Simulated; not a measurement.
# Ga32P31O: results and run times by method

The system is a supercell of composition Ga32P31O. A relaxation of the atoms at the HSE06 level (64 atoms, 1×1×1 shifted k mesh) finished in 2.1 min, on one NVIDIA H100 GPU and 4 threads of an AMD EPYC 7R13 (Zen 3).

Starting cell: 64 atoms, edges of 10.877 Å, angles of 90°, 20.11 Å³ per atom. Relaxation of the atoms, computed with an electronic-structure code. Further output: populations and analysis of states. Settings: plane waves to 420 eV with PAW; a 1×1×1 shifted k mesh; spin-polarised; symmetry off. HSE06 took 2.1 min on one NVIDIA H100 GPU and 4 threads of an AMD EPYC 7R13 (Zen 3). Result: gap 0.56 eV, net moment 1.00 μB.

Starting cell: 64 atoms, edges of 10.877 Å, angles of 90°, 20.11 Å³ per atom. Its atoms' positions may differ from those above. Relaxation of the atoms, run with an electronic-structure code. Further output: populations. Settings: plane waves to 420 eV with PAW; a 1×1×1 shifted k mesh; spin-polarised; symmetry off. PBEsol took 8.6 s on one NVIDIA H100 GPU and 4 threads of an AMD EPYC 7R13 (Zen 3). Result: gap 0.15 eV, net moment 1.00 μB.

The HSE06 run was launched with `dft run in.yaml --threads 4 --pin off --max-ram 42750MiB --runs-dir r --events-out ev --progress --plain --backend cuda --devices 0, --max-vram 37GiB`.

Times are wall-clock times, each measured once on a shared host, where other jobs can slow it. Other jobs may have used the GPU too. The times of the program are those of a development build of December 2026. With spin, its times can include a search for a lower state. Gaps lie between the cell's highest filled and lowest empty level on the k mesh. The results hold for the settings shown, and need not be converged.
